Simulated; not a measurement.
# The cost of calculations on SiPNH2

SiPNH2 (SMILES NP=[Si]) has 5 atoms, and is taken here as neutral and with spin multiplicity 3, which need not be its ground state. A run at the r²SCAN-D4/def2-SVP level (60 basis functions) finished in 7.5 s, on 1 thread of an Intel Xeon at 2.5 GHz (Skylake/Cascade Lake).

Neighbour distances: Si–P 2.23 Å, P–N 1.69 Å, N–H 1.01 Å. Single points, computed with an electronic-structure code. Settings: unrestricted. Hardware for each run: 1 thread of an Intel Xeon at 2.5 GHz (Skylake/Cascade Lake).

| Method | Basis | Energy (hartree) | Wall time | Notes |
| --- | --- | --- | --- | --- |
| r²SCAN-D4 | def2-SVP (60 functions) | −686.39146 | 7.5 s | no search from other starts |
| HF | STO-3G (25 functions) | −677.29980 | 2.6 s |  |

No ratio is drawn from the two times, since the runs differ in settings. A busy host probably lengthened the runs of r²SCAN-D4/def2-SVP and HF/STO-3G.

The r²SCAN-D4/def2-SVP run was launched with `dft run input.yaml --threads 1 --pin off --max-ram 2610MiB --events-out events.jsonl --progress --plain --runs-dir runs`.

Each time is the wall time of a single run on a host shared with other jobs, which makes it rough. The program was a development build of December 2026, and later builds may differ in speed. Unless noted, its times include a search for a lower state from other starts. The results hold for the settings shown, and need not be converged.
